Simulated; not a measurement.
# Zr3H8O10: results and run times by method

Zr3H8O10 has 21 atoms, and is taken here as neutral and with spin multiplicity 1. A run at the PBE0-D4/def2-TZVP level (478 basis functions) finished in 66 s, on 4 threads of an Arm Neoverse V1, building on an earlier run.

Neighbour distances include: Zr–Zr 3.31 to 3.37 Å, Zr–O 1.92 to 2.74 Å, O–O 1.34 Å, Zr–H 1.88 to 1.90 Å. Single points, run with an electronic-structure code. Settings: def2-TZVP (478 functions); no search from other starts; core potential; started from an earlier run. Each one ran with 4 threads of an Arm Neoverse V1.

| Method | Energy (hartree) | HOMO–LUMO gap (eV) | Dipole (D) | Wall time | Notes |
| --- | --- | --- | --- | --- | --- |
| PBE-D4 | −898.21790 | 0.69 | 1.89 | 23 s | also forces |
| r²SCAN-D4 | −898.65096 | 0.80 | – | 40 s |  |
| PBE0-D4 | −898.05098 | 2.07 | – | 66 s |  |

No ratio to PBE-D4 is drawn for r²SCAN-D4 or PBE0-D4, since the runs differ in settings.

The PBE0-D4 run was launched with `dft run in.yaml --threads 4 --pin off --events-out ev --progress --plain --max-ram 6963MiB`.

Each time is the wall time of a single run on a host shared with other jobs, which makes it rough. The program was a development build of December 2026, and later builds may differ in speed. The results hold for the settings shown, and need not be converged.
